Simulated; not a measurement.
The cost of calculations on Mg3ZnO4

The system is a crystal of composition Mg3ZnO4. A run at the HSE06 level (8 atoms, 6×6×2 k mesh) finished in 60 s, on 4 threads of an Arm Neoverse V1. Every run below took under five minutes.

Cell: 8 atoms, space group P4/mmm, edges of 2.987, 2.987 and 8.439 Å, angles of 90°, 9.41 Å³ per atom. Single points with forces, stress and bands on a path, run with an electronic-structure code. Settings: no spin polarisation. Each one ran with 4 threads of an Arm Neoverse V1.

Method  Basis        k mesh  Gap (eV)  Pressure (GPa)  Largest force (eV/Å)  Wall time
PBE     PAW, 420 eV  8×8×4   2.67      6.2             0.083                 4.2 s
r²SCAN  PAW, 500 eV  8×8×4   3.37      0.0             0.003                 6.9 s
HSE06   PAW, 420 eV  6×6×2   4.53      −0.1            0.037                 60 s
PBE0    PAW, 420 eV  6×6×2   5.26      0.0             0.036                 61 s

No ratio to PBE is drawn for r²SCAN, HSE06 or PBE0, since the runs differ in settings.

Starting cell: 8 atoms, space group P4/mmm, edges of 3.024, 3.024 and 8.545 Å, angles of 90°, 9.77 Å³ per atom. Relaxations of cell and atoms, computed with an electronic-structure code. Settings: an 8×8×4 k mesh; no spin polarisation. Hardware for each run: 4 threads of an AMD EPYC (Zen 3).

Method  Basis        Relaxed volume (Å³/atom)  Gap (eV)  Wall time
PBEsol  PAW, 420 eV  9.45                      2.57      30 s
r²SCAN  PAW, 500 eV  9.41                      3.37      45 s

No ratio is drawn from the two times, since the runs differ in settings.

The HSE06 run was launched with:
    dft run input.yaml --threads 4 --pin off --max-ram 5529MiB --backend cpu --events-out ev --progress --plain --runs-dir out

Each time is the wall time of a single run on a shared host, where other jobs can slow it. The program was a development build of December 2026, and later builds may differ in speed. Gaps are read on the k mesh, which can miss the band edges. Results belong to these settings; their convergence is not shown here.
